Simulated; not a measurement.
# Timings for MoO5: PBE, PBE0 and more

MoO5 (SMILES [O][O][Mo]([O])(=[O])=[O]) has 6 atoms, and is taken here as neutral and with spin multiplicity 3, which need not be its ground state. A run at the PBE0-D4/def2-SVPD level (149 basis functions) needed 3.8 s, on 4 threads of an Intel Xeon Platinum 8259CL (Cascade Lake). Every run below took under a minute.

Neighbour distances: Mo–O 1.70 to 2.26 Å, O–O 1.19 Å. Single points, computed with an electronic-structure code. Settings: unrestricted; core potential. Each run used 4 threads of an Intel Xeon Platinum 8259CL (Cascade Lake).

| Method | Basis | Energy (hartree) | Wall time | Notes |
| --- | --- | --- | --- | --- |
| LDA | def2-TZVPPD | −441.74072 | 15 s |  |
| PBE-D4 | def2-TZVPPD | −444.16969 | 37 s |  |
| r²SCAN-D4 | def2-TZVPPD | −444.35488 | 27 s |  |
| B3LYP-D4 | def2-TZVPPD | −444.49240 | 12 s |  |
| PBE0-D4 | def2-SVPD (149 functions) | −443.59421 | 3.8 s |  |
| ωB97M-V | def2-TZVPPD | −444.26154 | 20 s |  |
| B2PLYP | def2-TZVPPD | −444.17695 | 17 s | 5 frozen orbitals |

No ratio to PBE-D4/def2-TZVPPD is drawn for the higher levels, because of different settings or searches for a lower state.

The PBE0-D4/def2-SVPD run was launched with `dft run input.yaml --threads 4 --pin off --max-ram 10240MiB --backend cpu --events-out ev --progress --plain --runs-dir out`.

Times are wall-clock times, each measured once on a shared host, where other jobs can slow it. The times of the program are those of a development build of December 2026. Unless noted, its times include a search for a lower state from other starts. The results hold for the settings shown, and need not be converged.
